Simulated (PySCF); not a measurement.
# What PW91 and PBE0 cost for C6H11Ga

C6H11Ga (SMILES C=CC=C[CH](C)[GaH2]) has 18 atoms, and is taken here as neutral and with spin multiplicity 1. An NMR calculation at the PBE0/pcSseg-1 level (198 basis functions) finished in 30 s in PySCF, on 1 thread of an Arm Neoverse V1. Every run below took under a minute.

Neighbour distances: Ga–C 2.08 Å, C–C 1.33 to 1.53 Å, Ga–H 1.58 to 1.60 Å, C–H 1.08 to 1.10 Å. NMR calculations, run with PySCF 2.14.0 (with in-house routines). Settings: pcSseg-1 (198 functions); density fitting. Hardware for each run: 1 thread of an Arm Neoverse V1.
- PW91 (continuum solvent, dichloromethane): 27 s; mean C shielding 81.5 ppm, mean H shielding 26.86 ppm, HOMO–LUMO gap 2.83 eV
- PBE0: 30 s; mean C shielding 87.4 ppm, mean H shielding 27.03 ppm, HOMO–LUMO gap 4.34 eV

No ratio is drawn from the two times, since the runs differ in settings.

Each time is the wall time of a single run on a host shared with other jobs, which makes it rough. The results hold for the settings shown, and need not be converged.
